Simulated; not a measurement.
# The cost of calculations on CH5N2O2

CH5N2O2 (SMILES NN.O=C[O-]) has 10 atoms, and is taken here with a charge of −1 and with spin multiplicity 1. A run at the MP2/def2-TZVP level (185 basis functions) finished in 11 s, on 1 thread of an Intel Xeon at 2.5 GHz (Skylake/Cascade Lake).

Neighbour distances: C–O 1.23 Å, N–N 1.45 Å, N–H 1.02 to 1.03 Å, C–H 1.16 Å. No bond of normal length joins CHO2 and N2H4, which come within 1.93 Å. Single points, computed with an electronic-structure code. Settings: def2-TZVP (185 functions). Each one ran with 1 thread of an Intel Xeon at 2.5 GHz (Skylake/Cascade Lake).

| Method | Energy (hartree) | Correlation energy (hartree) | Wall time | Notes |
| --- | --- | --- | --- | --- |
| PBE | −300.89330 | – | 6.9 s |  |
| PBEsol | −299.81151 | – | 6.9 s |  |
| HF | −299.52251 | – | 4.2 s |  |
| HSE06-D3(BJ) | −300.87756 | – | 11 s |  |
| r²SCANh-D3(BJ) | −301.04574 | – | 13 s |  |
| ωB97X | −301.14639 | – | 21 s |  |
| MP2 | −300.59001 | −1.06750 | 11 s | 5 frozen orbitals |

On like hardware and at like settings, HSE06-D3(BJ) took about 1.5 times as long as PBE, and MP2 about 1.6 times.

The MP2 run was launched with `dft run run.yaml --threads 1 --pin off --max-ram 2610MiB --events-out events.jsonl --progress --plain --runs-dir runs`.

Times are wall-clock times, each measured once on a host shared with other jobs, which makes it rough. The program was a development build of December 2026, and later builds may differ in speed. Unless noted, its times include a search for a lower state from other starts. The results hold for the settings shown, and need not be converged.
